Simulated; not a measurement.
# What PBE and RPA@PBE cost for Cu5Al

Cu5Al has 6 atoms, and is taken here with a charge of −1 and with spin multiplicity 2. A run at the RPA@PBE/def2-TZVPD level (283 basis functions) needed 24 s, on 4 threads of an Intel Xeon Platinum 8488C (Sapphire Rapids), building on an earlier run. Every run below took under a minute.

Neighbour distances: Cu–Cu 2.38 to 2.47 Å, Cu–Al 2.46 to 2.47 Å. Single points, run with an electronic-structure code. Settings: unrestricted. Each one ran with 4 threads of an Intel Xeon Platinum 8488C (Sapphire Rapids).

| Method | Basis | Energy (hartree) | Correlation energy (hartree) | Wall time | Notes |
| --- | --- | --- | --- | --- | --- |
| LDA | def2-SVP (173 functions) | −8429.14267 | – | 2.7 s | no search from other starts; started from an earlier run |
| PBE-D4 | def2-SVP (173 functions) | −8442.61822 | – | 27 s | started from an earlier run |
| B97M-V | def2-SVP (173 functions) | −8442.22182 | – | 19 s | no search from other starts; started from an earlier run |
| r²SCAN-D4 | def2-SVP (173 functions) | −8443.88302 | – | 14 s | no search from other starts; started from an earlier run |
| HF | STO-3G (99 functions) | −8341.61486 | – | 24 s | no search from other starts |
| PBE0-D4 | def2-SVP (173 functions) | −8442.61340 | – | 13 s | no search from other starts; started from an earlier run |
| r²SCANh-D4 | def2-SVP (173 functions) | −8443.76584 | – | 23 s | no search from other starts; started from an earlier run |
| RPA@PBE | def2-TZVPD (283 functions) | −8439.27981 | −2.96588 | 24 s | 50 frozen orbitals; no search from other starts; started from an earlier run |

No ratio to PBE-D4/def2-SVP is drawn for the higher levels, since the runs differ in settings. The highest filled level lies above zero in at least one run, where the extra charge is then held only by the finite basis. ⟨S²⟩ of the unrestricted determinant reaches 7.66, against 0.75 for a pure spin state.

The RPA@PBE/def2-TZVPD run was launched with `dft run in.yaml --threads 4 --pin off --events-out ev --progress --plain --max-ram 4787MiB`.

Each time is the wall time of a single run on a shared host, where other jobs can slow it. The program was a development build of December 2026, and later builds may differ in speed. Unless noted, its times include a search for a lower state from other starts. The results hold for the settings shown, and need not be converged.
